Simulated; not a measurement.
How long does r²SCAN take for Ti2Ga?

The system is a crystal of composition Ti2Ga. A run at the r²SCAN level (3 atoms, 16×16×16 k mesh) took 44 s, on 1 thread of an Intel Xeon Platinum 8259CL (Cascade Lake). Every run below took under a minute.

Starting cell: 3 atoms, space group I4/mmm, edges of 4.225 Å, angles of 112.5°, 112.5° and 103.5°, 19.20 Å³ per atom. Relaxation of cell and atoms, computed with an electronic-structure code. Settings: plane waves to 420 eV with PAW; a 6×6×6 k mesh; no spin polarisation. PBE took 25 s on 1 thread of an Intel Xeon Platinum 8259CL (Cascade Lake). Result: relaxed volume 18.82 Å³/atom, no gap.

Another cell: 3 atoms, space group I4/mmm, edges of 5.298 Å, angles of 144.7°, 144.7° and 50.7°, 16.44 Å³ per atom. Single point with forces and stress, run with an electronic-structure code. Settings: plane waves to 500 eV with PAW; a 16×16×16 k mesh; no spin polarisation. r²SCAN took 44 s on 1 thread of an Intel Xeon Platinum 8259CL (Cascade Lake). Result: no gap, pressure −2.1 GPa, largest force 0.081 eV/Å.

The r²SCAN run was launched with:
    dft run input.yaml --threads 1 --pin off --max-ram 2560MiB --backend cpu --events-out ev --progress --plain --runs-dir out

Times are wall-clock times, each measured once on a shared host, where other jobs can slow it. The program was a development build of December 2026, and later builds may differ in speed. Results belong to these settings; their convergence is not shown here.
